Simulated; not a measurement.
# CH2AlGaN at 2 levels of theory: results, times and hardware

CH2AlGaN has 6 atoms, and is taken here as neutral and with spin multiplicity 2. A run at the r²SCAN-D4/def2-SVP level (88 basis functions) needed 2.9 s, on 2 threads of an Intel Xeon Platinum 8259CL (Cascade Lake). Every run below took under ten seconds.

Neighbour distances: Ga–Al 2.60 Å, Al–N 1.83 Å, C–N 1.18 Å, Al–H 1.68 Å. Single points, run with an electronic-structure code. Settings: unrestricted. Each run used 2 threads of an Intel Xeon Platinum 8259CL (Cascade Lake).
- r²SCAN-D4 (def2-SVP, 88 functions; no search from other starts): 2.9 s; energy −2260.81056 hartree
- HF (STO-3G, 39 functions): 7.5 s; energy −2232.20264 hartree

No ratio is drawn from the two times, since the runs differ in settings. ⟨S²⟩ of the unrestricted determinant reaches 1.24, against 0.75 for a pure spin state.

The r²SCAN-D4/def2-SVP run was launched with `dft run input.yaml --threads 2 --pin off --max-ram 4350MiB --events-out events.jsonl --progress --plain --runs-dir runs`.

Each time is the wall time of a single run on a shared host, where other jobs can slow it. The program was a development build of December 2026, and later builds may differ in speed. Unless noted, its times include a search for a lower state from other starts. The results hold for the settings shown, and need not be converged.
